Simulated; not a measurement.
# Ni16Ge16Si at 3 levels of theory: results, times and hardware

The system is a supercell of composition Ni16Ge16Si. A run at the r²SCAN level (33 atoms, 3×2×3 k mesh) finished in 12 s, on one NVIDIA H100 GPU and 2 threads of an AMD EPYC 7R13 (Zen 3). Every run below took under a minute.

Cell: 33 atoms, edges of 8.683 Å, angles of 103.2°, 132.7° and 95.4°, 13.31 Å³ per atom. Single points with forces, computed with an electronic-structure code. Settings: a 3×2×3 k mesh; no spin polarisation. Each one ran with one NVIDIA H100 GPU and 2 threads of an AMD EPYC 7R13 (Zen 3).

| Method | Basis | Gap (eV) | Largest force (eV/Å) | Wall time |
| --- | --- | --- | --- | --- |
| LDA | PAW (an earlier set), 420 eV | none | 0.211 | 5.9 s |
| PBEsol | PAW (an earlier set), 420 eV | none | 0.084 | 3.3 s |
| r²SCAN | PAW (an earlier set), 500 eV | none | 0.209 | 12 s |

No ratio to LDA is drawn for r²SCAN, since the runs differ in settings.

Each time is the wall time of a single run on a host shared with other jobs, which makes it rough. Other jobs may have used the GPU too. The times of the program are those of a development build of December 2026. The results hold for the settings shown, and need not be converged.
